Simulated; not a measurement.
# What PBE and B2PLYP cost for C8H10O

C8H10O (SMILES CC(O)c1ccccc1) has 19 atoms, and is taken here as neutral and with spin multiplicity 1. A run at the B2PLYP/def2-TZVPP level took 12 s, on 8 threads of an Arm Neoverse V2. Every run below took under a minute.

Neighbour distances: C–O 1.42 Å, C–C 1.39 to 1.52 Å, O–H 0.96 Å, C–H 1.08 to 1.10 Å. Single points, run with an electronic-structure code. Settings: def2-TZVPP. Hardware for each run: 8 threads of an Arm Neoverse V2.

| Method | Energy (hartree) | Wall time | Notes |
| --- | --- | --- | --- |
| LDA | −382.82176 | 1.9 s |  |
| PBE-D4 | −385.76450 | 3.1 s |  |
| r²SCAN-D4 | −386.02496 | 5.7 s |  |
| B3LYP-D4 | −386.28117 | 4.5 s |  |
| PBE0-D4 | −385.80077 | 4.4 s |  |
| ωB97M-V | −386.08183 | 12 s |  |
| B2PLYP | −385.91145 | 12 s | 9 frozen orbitals |

On like hardware and at like settings, r²SCAN-D4 took about 1.8 times as long as PBE-D4, ωB97M-V about 3.7 times and B2PLYP about 3.9 times.

The B2PLYP run was launched with `dft run input.yaml --threads 8 --pin off --max-ram 22528MiB --backend cpu --events-out ev --progress --plain --runs-dir out`.

Times are wall-clock times, each measured once on a host shared with other jobs, which makes it rough. The program was a development build of December 2026, and later builds may differ in speed. Unless noted, its times include a search for a lower state from other starts. Results belong to these settings; their convergence is not shown here.
